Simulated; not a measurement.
# Si2H4O2Cl2: results and run times by method

Si2H4O2Cl2 (SMILES O[SiH](Cl)O[SiH2]Cl) has 10 atoms, and is taken here as neutral and with spin multiplicity 1. A run at the CCSD(T)/def2-TZVPP level (286 basis functions) needed 4.2 s, on one NVIDIA H100 GPU and 2 threads of an AMD EPYC 7R13 (Zen 3).

Neighbour distances: Si–Cl 2.05 to 2.06 Å, Si–O 1.62 to 1.63 Å, Si–H 1.47 to 1.48 Å, O–H 0.96 Å. Single points, run with an electronic-structure code. Each one ran with one NVIDIA H100 GPU and 2 threads of an AMD EPYC 7R13 (Zen 3).

| Method | Basis | Energy (hartree) | Correlation energy (hartree) | HOMO–LUMO gap (eV) | Dipole (D) | Wall time | Notes |
| --- | --- | --- | --- | --- | --- | --- | --- |
| PBE-D4 | def2-TZVPP (286 functions) | −1651.78533 | – | 6.92 | 1.03 | 1.9 s | also forces |
| r²SCAN-D4 | def2-TZVPP (286 functions) | −1652.44095 | – | 7.72 | 1.07 | 2.2 s | also forces |
| B3LYP-D4 | def2-TZVPP (286 functions) | −1652.70862 | – | 8.80 | 1.11 | 3.9 s | also forces |
| PBE0-D4 | def2-TZVPP (286 functions) | −1651.92003 | – | 9.25 | – | 1.6 s |  |
| ωB97X-V | def2-TZVPP (286 functions) | −1652.34324 | – | 13.74 | – | 4.1 s |  |
| B2PLYP | def2-TZVPP (286 functions) | −1652.02937 | – | – | – | 3.1 s | 22 frozen orbitals |
| MP2 | def2-QZVPP (514 functions) | −1650.55436 | −1.18163 | – | – | 3.2 s | 22 frozen orbitals |
| CCSD(T) | def2-TZVPP (286 functions) | −1650.50175 | −1.18120 | – | – | 4.2 s | 22 frozen orbitals |

No ratio to PBE-D4/def2-TZVPP is drawn for the higher levels, because of different settings or a GPU on a shared host.

The CCSD(T)/def2-TZVPP run was launched with `dft run in.yaml --threads 2 --pin off --events-out ev --progress --plain --max-ram 22528MiB --backend cuda --devices 0, --max-vram 18GiB`.

Each time is the wall time of a single run on a host shared with other jobs, which makes it rough. Other jobs may have used the GPU too. The program was a development build of December 2026, and later builds may differ in speed. Unless noted, its times include a search for a lower state from other starts. The results hold for the settings shown, and need not be converged.
